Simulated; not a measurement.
What PBE and HSE06 cost for Si16C15F

The system is a supercell of composition Si16C15F with a charge of +1 per cell. A run at the HSE06 level (32 atoms, 1×1×1 shifted k mesh) finished in 4.5 s, on 8 threads of an AMD EPYC 9R45 (Zen 5), building on an earlier run.

Cell: 32 atoms, edges of 6.188, 6.188 and 10.129 Å, angles of 90°, 90° and 120°, 10.50 Å³ per atom. Single points with forces, run with an electronic-structure code. Settings: a 1×1×1 shifted k mesh; no spin polarisation. Hardware for each run: 8 threads of an AMD EPYC 9R45 (Zen 5).

Method  Basis                         Gap (eV)  Largest force (eV/Å)  Wall time  Notes
PBE     PAW (an earlier set), 550 eV  2.62      0.007                 1.2 s
r²SCAN  PAW (an earlier set), 500 eV  2.96      0.396                 1.6 s
HSE06   PAW (an earlier set), 420 eV  3.55      0.404                 4.5 s      started from an earlier run; also populations and analysis of states

No ratio to PBE is drawn for r²SCAN or HSE06, since the runs differ in settings. At one k point in this cell, the results of HSE06 may be off.

The HSE06 run was launched with:
    dft run input.yaml --threads 8 --pin off --max-ram 18841MiB --backend cpu --events-out ev --progress --plain --runs-dir out

Each time is the wall time of a single run on a host shared with other jobs, which makes it rough. The program was a development build of December 2026, and later builds may differ in speed. Gaps lie between the cell's highest filled and lowest empty level on the k mesh. The 1×1×1 mesh is coarse, and a denser one would cost more. The results hold for the settings shown, and need not be converged.
